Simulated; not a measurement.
# How long does r²SCAN take for CH7NOSi?

CH7NOSi (SMILES [NH2+]C[SiH2]O) has 11 atoms, and is taken here with a charge of +1 and with spin multiplicity 2. A run at the r²SCAN-D4/def2-SVP level (95 basis functions) needed 5.4 s, on 2 threads of an AMD EPYC (Zen 3). Every run below took under ten seconds.

Neighbour distances include: Si–O 1.59 Å, Si–C 2.13 Å, C–N 1.36 Å, Si–H 1.45 Å. Single points, computed with an electronic-structure code. Settings: unrestricted. Each one ran with 2 threads of an AMD EPYC (Zen 3).
- r²SCAN-D4 (def2-SVP, 95 functions; no search from other starts): 5.4 s; energy −461.17935 hartree
- HF (STO-3G, 31 functions): 0.49 s; energy −454.43955 hartree

No ratio is drawn from the two times, since the runs differ in settings.

The r²SCAN-D4/def2-SVP run was launched with `dft run input.yaml --threads 2 --pin off --max-ram 4350MiB --events-out events.jsonl --progress --plain --runs-dir runs`.

Times are wall-clock times, each measured once on a shared host, where other jobs can slow it. The times of the program are those of a development build of December 2026. Unless noted, its times include a search for a lower state from other starts. Results belong to these settings; their convergence is not shown here.
